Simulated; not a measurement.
# CH3BFNa at 6 levels of theory: results, times and hardware

CH3BFNa has 7 atoms, and is taken here as neutral and with spin multiplicity 1. A run at the CCSD(T)/def2-TZVPP level (167 basis functions) took 41 s, on 2 threads of an Arm Neoverse V2.

Neighbour distances: Na–B 2.54 Å, B–F 1.35 Å, B–C 1.58 Å, C–H 1.09 to 1.10 Å. Single points, computed with an electronic-structure code. Settings: def2-TZVPP (167 functions). Each one ran with 2 threads of an Arm Neoverse V2.

| Method | Energy (hartree) | Correlation energy (hartree) | HOMO–LUMO gap (eV) | Wall time | Notes |
| --- | --- | --- | --- | --- | --- |
| PBE-D4 | −326.67486 | – | – | 1.6 s |  |
| r²SCAN-D4 | −326.86292 | – | – | 3.0 s |  |
| B3LYP-D4 | −327.01060 | – | – | 2.3 s |  |
| PBE0-D4 | −326.69801 | – | 3.20 | 1.9 s |  |
| ωB97M-V | −326.90360 | – | – | 7.0 s |  |
| CCSD(T) | −326.42000 | −0.75218 | – | 41 s | 4 frozen orbitals |

With matching settings and hardware, r²SCAN-D4 took about 1.9 times as long as PBE-D4, ωB97M-V about 4.5 times and CCSD(T) about 26 times.

The CCSD(T) run was launched with `dft run in.yaml --threads 2 --pin off --events-out ev --progress --plain --max-ram 4352MiB`.

Times are wall-clock times, each measured once on a host shared with other jobs, which makes it rough. The times of the program are those of a development build of December 2026. Unless noted, its times include a search for a lower state from other starts. Results belong to these settings; their convergence is not shown here.
